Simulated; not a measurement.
# What r²SCAN and PBE0 cost for GaH4O2Cl

GaH4O2Cl has 8 atoms, and is taken here as neutral and with spin multiplicity 1. A geometry optimisation at the PBE0-D4/def2-SVP level (98 basis functions) took 25 s, on 2 threads of an AMD EPYC 9R14 (Zen 4).

Neighbour distances at the start: Ga–O 1.77 Å, Ga–H 1.54 Å, Cl–H 1.31 Å, O–H 0.96 Å. No bond of normal length joins GaH3O2 and HCl, which come within 1.92 Å. Geometry optimisation, computed with an electronic-structure code. Settings: def2-SVP (98 functions). PBE0-D4 took 25 s on 2 threads of an AMD EPYC 9R14 (Zen 4). Result: energy −2536.88536 hartree, dipole 4.66 D.

Neighbour distances at the start: Ga–O 1.78 to 1.79 Å, Ga–H 1.54 Å, Cl–H 1.34 Å, O–H 0.97 Å. No bond of normal length joins GaH3O2 and HCl, which come within 2.20 Å. Geometry optimisation, run with an electronic-structure code. Settings: def2-SVP (98 functions). r²SCAN took 23 s on 4 threads of an Intel Xeon Platinum 8488C (Sapphire Rapids). Result: energy −2537.39436 hartree, dipole 2.59 D.

The PBE0-D4 run was launched with `dft run input.yaml --threads 2 --pin off --max-ram 3072MiB --backend cpu --events-out ev --progress --plain --runs-dir out`.

Times are wall-clock times, each measured once on a host shared with other jobs, which makes it rough. The times of the program are those of a development build of December 2026. Unless noted, its times include a search for a lower state from other starts. Results belong to these settings; their convergence is not shown here.
